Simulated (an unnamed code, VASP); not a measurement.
# The cost of calculations on Nd2BiO2

The system is a crystal of composition Nd2BiO2. A run at the r²SCAN+SOC level (5 atoms, 5×5×5 k mesh) finished in 2.8 h in VASP, with 4 MPI ranks on an Intel Xeon 6975P-C (Granite Rapids).

Cell: 5 atoms, space group I4/mmm, edges of 7.533 Å, angles of 149.1°, 149.1° and 44.2°, 22.42 Å³ per atom. Single point with forces and stress, run with the unnamed code. Settings: plane waves to 420 eV with PAW; a 9×9×9 k mesh; spin-polarised; PBE. Result: no gap, pressure −0.8 GPa, net moment 6.16 μB.

Another cell: 5 atoms, space group I4/mmm, edges of 4.028, 4.028 and 7.425 Å, angles of 74.3°, 74.3° and 90°, 22.25 Å³ per atom. Single point with forces, stress, populations and fields on a grid, run with VASP 6.6.1. Settings: plane waves to 800 eV with PAW (Bi_d, Nd, O); a 5×5×5 k mesh; noncollinear spin. r²SCAN+SOC took 2.8 h with 4 MPI ranks on an Intel Xeon 6975P-C (Granite Rapids). Result: pressure −5.4 GPa, largest force 2.345 eV/Å.

The forces show that the atoms are well away from equilibrium. The time of r²SCAN+SOC includes a first step with PBE, which took 39 min.

Each step of the r²SCAN+SOC run was launched with `mpirun -np 4 vasp_ncl > vasp.out`.

Each time is the wall time of a single run on a shared host, where other jobs can slow it. Some runs may not have reached the lowest state. The results hold for the settings shown, and need not be converged.
